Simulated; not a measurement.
# What r²SCAN and PBE0 cost for AlSi3H6F

AlSi3H6F (SMILES [F][Al]1[SiH2][SiH2][SiH2]1) has 11 atoms, and is taken here as neutral and with spin multiplicity 3, which need not be its ground state. A run at the PBE0/def2-SVPD level (167 basis functions) took 8.4 s, on 2 threads of an Intel Xeon 6975P-C (Granite Rapids).

Neighbour distances: Si–Si 2.37 Å, Al–Si 2.45 Å, Al–F 1.67 Å, Si–H 1.49 to 1.50 Å. Single point, run with an electronic-structure code. Settings: def2-SVPD (167 functions); unrestricted. PBE0 took 8.4 s on 2 threads of an Intel Xeon 6975P-C (Granite Rapids). Result: energy −1213.33118 hartree.

Another geometry was used too. Neighbour distances: Si–Si 2.36 Å, Al–Si 2.45 Å, Al–F 1.67 Å, Si–H 1.47 to 1.48 Å. Single point, computed with an electronic-structure code. Settings: def2-SVP (116 functions); unrestricted; no search from other starts. r²SCAN-D4 took 2.8 s on 2 threads of an Intel Xeon 6975P-C (Granite Rapids). Result: energy −1213.74474 hartree.

The PBE0/def2-SVPD run was launched with `dft run input.yaml --threads 2 --pin off --max-ram 4350MiB --events-out events.jsonl --progress --plain --runs-dir runs`.

Times are wall-clock times, each measured once on a host shared with other jobs, which makes it rough. The times of the program are those of a development build of December 2026. Unless noted, its times include a search for a lower state from other starts. Results belong to these settings; their convergence is not shown here.
